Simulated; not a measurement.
# The cost of calculations on H2SF

H2SF has 4 atoms, and is taken here with a charge of −1 and with spin multiplicity 1. A run at the CCSD(T)/def2-TZVPPD level (125 basis functions) took 1.9 s, on 2 threads of an AMD EPYC 9R45 (Zen 5). Every run below took under ten seconds.

Neighbour distances: S–H 1.34 Å, F–H 1.00 Å. No bond of normal length joins HF and HS, which come within 1.94 Å. Single points, computed with an electronic-structure code. Settings: def2-TZVPPD (125 functions). Each run used 2 threads of an AMD EPYC 9R45 (Zen 5).

| Method | Energy (hartree) | Correlation energy (hartree) | HOMO–LUMO gap (eV) | Wall time | Notes |
| --- | --- | --- | --- | --- | --- |
| PBE-D4 | −499.10492 | – | – | 0.30 s |  |
| r²SCAN-D4 | −499.29822 | – | – | 0.55 s |  |
| B3LYP-D4 | −499.39760 | – | – | 0.40 s |  |
| PBE0-D4 | −499.13337 | – | 5.41 | 0.40 s |  |
| ωB97M-V | −499.31391 | – | – | 1.0 s |  |
| CCSD(T) | −498.74905 | −0.51601 | – | 1.9 s | 6 frozen orbitals |

With matching settings and hardware, CCSD(T) took about 1.9 times as long as ωB97M-V.

The CCSD(T) run was launched with `dft run in.yaml --threads 2 --pin off --events-out ev --progress --plain --max-ram 5222MiB`.

Times are wall-clock times, each measured once on a shared host, where other jobs can slow it. The times of the program are those of a development build of December 2026. Unless noted, its times include a search for a lower state from other starts. The results hold for the settings shown, and need not be converged.
